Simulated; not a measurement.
How long does CCSD(T) take for CH4FInSi?

CH4FInSi (SMILES F[CH]1[SiH2][InH]1) has 8 atoms, and is taken here as neutral and with spin multiplicity 1. A run at the CCSD(T)/def2-TZVPP level (210 basis functions) finished in 3.0 min, on 2 threads of an Arm Neoverse V1. Every run below took under five minutes.

Neighbour distances include: In–Si 2.51 Å, In–C 2.23 Å, Si–C 1.88 Å, C–F 1.38 Å. Single points, computed with an electronic-structure code. Settings: core potential. Each one ran with 2 threads of an Arm Neoverse V1.

Method        Basis                       Energy (hartree)  Correlation energy (hartree)  HOMO–LUMO gap (eV)  Dipole (D)  Wall time  Notes
LDA           def2-TZVPP (210 functions)  −617.47846        –                             2.09                –           2.1 s
BLYP-D4       def2-TZVPP (210 functions)  −619.90209        –                             2.12                –           3.5 s
B97M-V        def2-TZVPP (210 functions)  −619.85763        –                             2.41                –           16 s
r²SCAN-D4     def2-TZVPP (210 functions)  −619.94330        –                             2.59                2.29        9.0 s      also forces
CAM-B3LYP-D4  def2-TZVPP (210 functions)  −619.89995        –                             5.90                –           6.0 s
HSE06-D4      def2-TZVPP (210 functions)  −619.68722        –                             3.12                –           5.5 s
PBE0-D4       def2-TZVPP (210 functions)  −619.70161        –                             3.86                –           5.5 s
PBE-QIDH      def2-TZVPP (210 functions)  −619.38157        –                             –                   –           10 s       11 frozen orbitals
MP2           def2-QZVPP (386 functions)  −618.81912        −1.06099                      –                   –           26 s       11 frozen orbitals
RPA@PBE       def2-TZVPP (210 functions)  −618.97816        −1.30353                      –                   –           10 s       11 frozen orbitals
CCSD(T)       def2-TZVPP (210 functions)  −618.62533        −0.88356                      –                   –           3.0 min    11 frozen orbitals

On like hardware and at like settings, PBE-QIDH/def2-TZVPP took about 4.9 times as long as LDA/def2-TZVPP, RPA@PBE/def2-TZVPP about 4.9 times and CCSD(T)/def2-TZVPP about 87 times. No ratio to LDA/def2-TZVPP is drawn for r²SCAN-D4/def2-TZVPP or MP2/def2-QZVPP, since the runs differ in settings.

The CCSD(T)/def2-TZVPP run was launched with:
    dft run in.yaml --threads 2 --pin off --events-out ev --progress --plain --max-ram 4352MiB

Each time is the wall time of a single run on a host shared with other jobs, which makes it rough. The program was a development build of December 2026, and later builds may differ in speed. Unless noted, its times include a search for a lower state from other starts. Results belong to these settings; their convergence is not shown here.
